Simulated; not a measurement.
# How long does MP2 take for C6H6?

C6H6 (SMILES C#CCCC#C) has 12 atoms, and is taken here as neutral and with spin multiplicity 1. A run at the MP2/def2-QZVPP level (516 basis functions) took 38 s, on 8 threads of an Intel Xeon at 2.5 GHz (Skylake/Cascade Lake). Every run below took under a minute.

Neighbour distances: C–C 1.20 to 1.54 Å, C–H 1.06 to 1.09 Å. Single points, run with an electronic-structure code. Each one ran with 8 threads of an Intel Xeon at 2.5 GHz (Skylake/Cascade Lake).

| Method | Basis | Energy (hartree) | Correlation energy (hartree) | Wall time | Notes |
| --- | --- | --- | --- | --- | --- |
| LDA | def2-TZVPP | −230.01505 | – | 4.2 s |  |
| PBE-D4 | def2-TZVPP | −231.88606 | – | 6.5 s |  |
| r²SCAN-D4 | def2-TZVPP | −232.04744 | – | 8.2 s |  |
| B3LYP-D4 | def2-TZVPP | −232.21689 | – | 7.5 s |  |
| PBE0-D4 | def2-SVP (114 functions) | −231.65290 | – | 2.6 s |  |
| ωB97M-V | def2-TZVPP | −232.09310 | – | 14 s |  |
| B2PLYP | def2-TZVPP | −231.98775 | – | 14 s | 6 frozen orbitals |
| MP2 | def2-QZVPP (516 functions) | −231.66635 | −0.99799 | 38 s | 6 frozen orbitals |
| CCSD(T) | def2-TZVPP | −231.67795 | −1.01929 | 58 s | 6 frozen orbitals |

No ratio to PBE-D4/def2-TZVPP is drawn for the higher levels, because of different settings or possibly different loads on the hosts.

The MP2/def2-QZVPP run was launched with `dft run input.yaml --threads 8 --pin off --max-ram 22528MiB --backend cpu --events-out ev --progress --plain --runs-dir out`.

Each time is the wall time of a single run on a shared host, where other jobs can slow it. The times of the program are those of a development build of December 2026. Unless noted, its times include a search for a lower state from other starts. The results hold for the settings shown, and need not be converged.
